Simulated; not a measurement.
What LDA and CCSD(T) cost for BSiH3S2O

BSiH3S2O (SMILES OB[SiH]1SS1) has 8 atoms, and is taken here as neutral and with spin multiplicity 1. A run at the CCSD(T)/def2-TZVPP level (230 basis functions) finished in 2.0 min, on 2 threads of an Arm Neoverse V2. Every run below took under five minutes.

Neighbour distances include: S–S 2.13 Å, Si–S 2.11 Å, B–Si 2.01 Å, B–O 1.35 Å. Single points, run with an electronic-structure code. Hardware for each run: 2 threads of an Arm Neoverse V2.

Method      Basis                       Energy (hartree)  Correlation energy (hartree)  HOMO–LUMO gap (eV)  Dipole (D)  Wall time  Notes
LDA         def2-TZVPP (230 functions)  −1183.18959       –                             2.15                –           1.6 s
BLYP-D4     def2-TZVPP (230 functions)  −1187.89323       –                             2.23                –           2.7 s
B97M-V      def2-TZVPP (230 functions)  −1187.61845       –                             2.69                –           14 s
r²SCAN-D4   def2-TZVPP (230 functions)  −1187.77425       –                             2.64                3.57        7.5 s      also forces
HSE06-D4    def2-TZVPP (230 functions)  −1187.37331       –                             3.45                –           4.8 s
PBE0-D4     def2-TZVPP (230 functions)  −1187.39972       –                             4.22                –           4.4 s
r²SCAN0-D4  def2-TZVPP (230 functions)  −1187.74762       –                             4.46                –           7.5 s
PBE-QIDH    def2-TZVPP (230 functions)  −1187.11780       –                             –                   –           8.5 s      17 frozen orbitals
MP2         def2-QZVPP (414 functions)  −1186.32974       −0.85860                      –                   –           24 s       17 frozen orbitals
RPA@PBE     def2-TZVPP (230 functions)  −1186.68430       −1.31559                      –                   –           6.5 s      17 frozen orbitals
CCSD(T)     def2-TZVPP (230 functions)  −1186.31268       −0.87732                      –                   –           2.0 min    17 frozen orbitals

On like hardware and at like settings, PBE-QIDH/def2-TZVPP took about 5.2 times as long as LDA/def2-TZVPP, RPA@PBE/def2-TZVPP about 4.0 times and CCSD(T)/def2-TZVPP about 74 times. No ratio to LDA/def2-TZVPP is drawn for r²SCAN-D4/def2-TZVPP or MP2/def2-QZVPP, since the runs differ in settings.

The CCSD(T)/def2-TZVPP run was launched with:
    dft run in.yaml --threads 2 --pin off --events-out ev --progress --plain --max-ram 4352MiB

Each time is the wall time of a single run on a shared host, where other jobs can slow it. The program was a development build of December 2026, and later builds may differ in speed. Unless noted, its times include a search for a lower state from other starts. The results hold for the settings shown, and need not be converged.
